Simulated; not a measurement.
# What HF and r²SCAN cost for CH4SbSi

CH4SbSi (SMILES C[Si]=[SbH]) has 7 atoms, and is taken here as neutral and with spin multiplicity 2. A run at the r²SCAN-D4/def2-SVP level (78 basis functions) took 5.1 s, on 1 thread of an Intel Xeon Platinum 8259CL (Cascade Lake). Every run below took under ten seconds.

Neighbour distances: Si–Sb 2.57 Å, Si–C 1.94 Å, Sb–H 1.74 Å, C–H 1.09 Å. Single points, computed with an electronic-structure code. Settings: unrestricted. Each one ran with 1 thread of an Intel Xeon Platinum 8259CL (Cascade Lake).
- r²SCAN-D4 (def2-SVP, 78 functions; no search from other starts; core potential): 5.1 s; energy −570.10741 hartree
- HF (STO-3G, 45 functions): 6.3 s; energy −6576.65021 hartree

No ratio is drawn from the two times, since the runs differ in settings. ⟨S²⟩ of the unrestricted determinant reaches 0.93, against 0.75 for a pure spin state.

The r²SCAN-D4/def2-SVP run was launched with `dft run input.yaml --threads 1 --pin off --max-ram 2610MiB --events-out events.jsonl --progress --plain --runs-dir runs`.

Each time is the wall time of a single run on a shared host, where other jobs can slow it. The program was a development build of December 2026, and later builds may differ in speed. Unless noted, its times include a search for a lower state from other starts. Results belong to these settings; their convergence is not shown here.
